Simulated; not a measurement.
Hf4B4: results and run times by method

Hf4B4 has 8 atoms, and is taken here as neutral and with spin multiplicity 1. A run at the CCSD(T)/def2-SVP level (184 basis functions) needed 4.1 min, on 4 threads of an Arm Neoverse V2, building on an earlier run.

Neighbour distances: Hf–Hf 2.76 to 3.28 Å, Hf–B 2.23 to 2.37 Å, B–B 1.55 to 1.60 Å. Single points, run with an electronic-structure code. Settings: no search from other starts; core potential; started from an earlier run. Hardware for each run: 4 threads of an Arm Neoverse V2.

Method     Basis                      Energy (hartree)  Correlation energy (hartree)  HOMO–LUMO gap (eV)  Dipole (D)  Wall time  Notes
PBE-D4     def2-TZVP (284 functions)  −291.27920        –                             0.15                –           6.5 s
r²SCAN-D4  def2-TZVP (284 functions)  −291.31920        –                             0.29                –           14 s
PBE0-D4    def2-TZVP (284 functions)  −291.11513        –                             1.52                6.60        20 s       also forces
ωB97X-V    def2-TZVP (284 functions)  −291.06941        –                             4.74                –           1.8 min
B2PLYP     def2-TZVP (284 functions)  −290.76546        –                             –                   –           17 s       4 frozen orbitals
MP2        def2-TZVP (284 functions)  −290.07142        −1.81772                      –                   –           13 s       4 frozen orbitals
RPA@PBE    def2-TZVP (284 functions)  −290.58037        −2.45341                      –                   –           45 s       4 frozen orbitals
CCSD(T)    def2-SVP (184 functions)   −289.56190        −1.47882                      –                   –           4.1 min    4 frozen orbitals

No ratio to PBE-D4/def2-TZVP is drawn for the higher levels, because of different settings or a start from an earlier run. The T1 diagnostic reaches 0.048, so coupled cluster is less dependable here than usual.

The CCSD(T)/def2-SVP run was launched with:
    dft run in.yaml --threads 4 --pin off --events-out ev --progress --plain --max-ram 4787MiB

Each time is the wall time of a single run on a shared host, where other jobs can slow it. The program was a development build of December 2026, and later builds may differ in speed. The results hold for the settings shown, and need not be converged.
